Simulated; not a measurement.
# The cost of calculations on AlSiH7SO

AlSiH7SO (SMILES [SiH3][OH+][AlH2-][SH]) has 11 atoms, and is taken here as neutral and with spin multiplicity 1. A run at the CCSD(T)/def2-SVP level (103 basis functions) took 5.4 s, on 2 threads of an Arm Neoverse V1. Every run below took under ten seconds.

Neighbour distances include: Al–S 2.26 Å, Si–O 1.75 Å, Al–O 1.98 Å, S–H 1.35 Å. Single points, run with an electronic-structure code. Each one ran with 2 threads of an Arm Neoverse V1.

| Method | Basis | Energy (hartree) | Correlation energy (hartree) | Wall time | Notes |
| --- | --- | --- | --- | --- | --- |
| MP2 | def2-TZVPP (255 functions) | −1008.13082 | −0.64927 | 6.0 s | 16 frozen orbitals |
| CCSD(T) | def2-SVP (103 functions) | −1007.63318 | −0.57362 | 5.4 s | 16 frozen orbitals |

No cost ratio is given, since the runs differ in settings.

Another geometry was used too. Neighbour distances include: Al–S 2.22 Å, Si–O 1.69 Å, Al–O 1.91 Å, S–H 1.32 Å. Single point, computed with an electronic-structure code. Settings: def2-SVP (103 functions); no search from other starts. r²SCAN-D4 took 2.1 s on 2 threads of an Arm Neoverse V1. Result: energy −1009.14208 hartree.

The CCSD(T)/def2-SVP run was launched with `dft run input.yaml --threads 2 --pin off --max-ram 4350MiB --events-out events.jsonl --progress --plain --runs-dir runs`.

Times are wall-clock times, each measured once on a shared host, where other jobs can slow it. The times of the program are those of a development build of December 2026. Unless noted, its times include a search for a lower state from other starts. Results belong to these settings; their convergence is not shown here.
